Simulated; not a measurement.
# How long does PBE0 take for InSiH3OCl?

InSiH3OCl (SMILES Cl[SiH2][OH+][In]) has 7 atoms, and is taken here with a charge of +1 and with spin multiplicity 3, which need not be its ground state. A run at the PBE0/def2-TZVPD level (212 basis functions) took 67 s, on 1 thread of an Arm Neoverse V2. Every run below took under five minutes.

Neighbour distances include: In–O 2.52 Å, Si–Cl 2.09 Å, Si–O 1.70 Å, Si–H 1.48 Å. Single point, run with an electronic-structure code. Settings: def2-TZVPD (212 functions); unrestricted; core potential. PBE0 took 67 s on 1 thread of an Arm Neoverse V2. Result: energy −1016.29585 hartree.

Another geometry was used too. Neighbour distances include: In–O 2.45 Å, Si–Cl 1.98 Å, Si–O 1.72 Å, Si–H 1.46 Å. Single point, run with an electronic-structure code. Settings: def2-SVP (91 functions); unrestricted; no search from other starts; core potential. r²SCAN-D4 took 10 s on 1 thread of an Arm Neoverse V2. Result: energy −1016.25633 hartree.

The PBE0/def2-TZVPD run was launched with `dft run input.yaml --threads 1 --pin off --max-ram 2610MiB --events-out events.jsonl --progress --plain --runs-dir runs`.

Each time is the wall time of a single run on a host shared with other jobs, which makes it rough. The times of the program are those of a development build of December 2026. Unless noted, its times include a search for a lower state from other starts. Results belong to these settings; their convergence is not shown here.
